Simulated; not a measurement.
# How long does CCSD(T) take for C2H5BO3?

C2H5BO3 (SMILES C=COB(O)O) has 11 atoms, and is taken here as neutral and with spin multiplicity 1. A run at the CCSD(T)/def2-TZVPP level (256 basis functions) took 3.6 min, on 4 threads of an Arm Neoverse V1. Every run below took under five minutes.

Neighbour distances include: C–O 1.36 Å, B–O 1.36 to 1.37 Å, C–C 1.32 Å, O–H 0.96 Å. Single points, run with an electronic-structure code. Hardware for each run: 4 threads of an Arm Neoverse V1.

| Method | Basis | Energy (hartree) | Correlation energy (hartree) | HOMO–LUMO gap (eV) | Dipole (D) | Wall time | Notes |
| --- | --- | --- | --- | --- | --- | --- | --- |
| LDA | def2-TZVPP (256 functions) | −327.40812 | – | 5.27 | – | 1.2 s |  |
| BLYP-D4 | def2-TZVPP (256 functions) | −329.95502 | – | 5.30 | – | 1.9 s |  |
| B97M-V | def2-TZVPP (256 functions) | −329.96531 | – | 5.90 | – | 8.5 s |  |
| r²SCAN-D4 | def2-TZVPP (256 functions) | −329.84879 | – | 5.81 | 0.86 | 4.5 s | also forces |
| HSE06-D4 | def2-TZVPP (256 functions) | −329.63797 | – | 6.78 | – | 2.9 s |  |
| LC-ωPBE | def2-TZVPP (256 functions) | −329.81005 | – | 12.45 | – | 2.4 s |  |
| PBE0-D4 | def2-TZVPP (256 functions) | −329.65441 | – | 7.56 | – | 2.6 s |  |
| B2PLYP | def2-TZVPP (256 functions) | −329.78429 | – | – | – | 5.5 s | 6 frozen orbitals |
| MP2 | def2-QZVPP (492 functions) | −329.43180 | −1.20698 | – | – | 23 s | 6 frozen orbitals |
| RPA@PBE | def2-TZVPP (256 functions) | −329.89371 | −1.74903 | – | – | 5.5 s | 6 frozen orbitals |
| CCSD(T) | def2-TZVPP (256 functions) | −329.40032 | −1.19099 | – | – | 3.6 min | 6 frozen orbitals |

With matching settings and hardware, B2PLYP/def2-TZVPP took about 4.6 times as long as LDA/def2-TZVPP, RPA@PBE/def2-TZVPP about 4.6 times and CCSD(T)/def2-TZVPP about 180 times. No ratio to LDA/def2-TZVPP is drawn for r²SCAN-D4/def2-TZVPP or MP2/def2-QZVPP, since the runs differ in settings.

The CCSD(T)/def2-TZVPP run was launched with `dft run in.yaml --threads 4 --pin off --events-out ev --progress --plain --max-ram 10444MiB`.

Each time is the wall time of a single run on a shared host, where other jobs can slow it. The times of the program are those of a development build of December 2026. Unless noted, its times include a search for a lower state from other starts. The results hold for the settings shown, and need not be converged.
